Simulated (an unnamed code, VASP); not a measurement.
# BSi64 at 2 levels of theory: results, times and hardware

The system is a supercell of composition BSi64. A run at the HSE06 level (65 atoms, 1×1×1 shifted k mesh) took 6.7 min in the unnamed code, on 7 threads of an Arm Neoverse V2.

Cell: 65 atoms, edges of 10.866 Å, angles of 90°, 19.74 Å³ per atom. Single point with forces, populations and analysis of states, computed with the unnamed code. Settings: plane waves to 420 eV with PAW; a 1×1×1 shifted k mesh; spin-polarised; symmetry off. HSE06 took 6.7 min on 7 threads of an Arm Neoverse V2. Result: largest force 0.118 eV/Å.

At one k point in this cell, the results of HSE06 may be off.

Another structure of this composition: 65 atoms, edges of 10.161, 10.690 and 14.247 Å, angles of 108.3°, 92.9° and 109.8°, 20.93 Å³ per atom. Single point with forces, stress and populations, computed with VASP 6.6.1. Settings: plane waves to 420 eV with PAW (B, Si); a 1×1×1 k mesh; spin-polarised; PBE. Result: pressure 1.6 GPa, largest force 0.056 eV/Å, net moment 1.00 μB.

A busy host probably lengthened the run of PBE.

The HSE06 run was launched with `dft run in.yaml --threads 7 --pin off --max-ram 26600MiB --runs-dir r --events-out ev --progress --plain`.

Each time is the wall time of a single run on a host shared with other jobs, which makes it rough. The unnamed code was a development build of December 2026, and later builds may differ in speed. With spin, its times can include a search for a lower state. Results belong to these settings; their convergence is not shown here.
